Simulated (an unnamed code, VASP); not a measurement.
# The cost of calculations on HgGeCl4

The system is a crystal of composition HgGeCl4. A relaxation of cell and atoms at the r²SCAN+rVV10 level (6 atoms, 4×4×6 k mesh) finished in 42 min in VASP, with 1 MPI rank on an Intel Xeon.

Starting cell: 6 atoms, space group Cmmm, edges of 6.309, 6.309 and 3.905 Å, angles of 90°, 90° and 90.9°, 25.90 Å³ per atom. Relaxation of cell and atoms, computed with VASP 6.6.1. Settings: plane waves to 550 eV with PAW (Cl, Ge_d, Hg); a 4×4×6 k mesh; no spin polarisation. r²SCAN+rVV10 took 42 min with 1 MPI rank on an Intel Xeon. Result: relaxed volume 26.14 Å³/atom, gap 1.68 eV.

The time of r²SCAN+rVV10 includes a first relaxation with PBE, which took 9.6 min.

Starting cell: 6 atoms, space group P1, edges of 6.338, 6.316 and 3.883 Å, angles of 90.6°, 88.7° and 91.6°, 25.89 Å³ per atom. Relaxation of cell and atoms, run with the unnamed code. Further output: fields on a grid. Settings: plane waves to 420 eV with PAW; a 4×4×4 k mesh; no spin polarisation; PBEsol. Result: relaxed volume 27.43 Å³/atom, gap 1.68 eV.

Each step of the r²SCAN+rVV10 run was launched with `mpirun -np 1 vasp_std > vasp.out`.

Each time is the wall time of a single run on a host shared with other jobs, which makes it rough. Gaps are read on the k mesh, which can miss the band edges. Results belong to these settings; their convergence is not shown here.
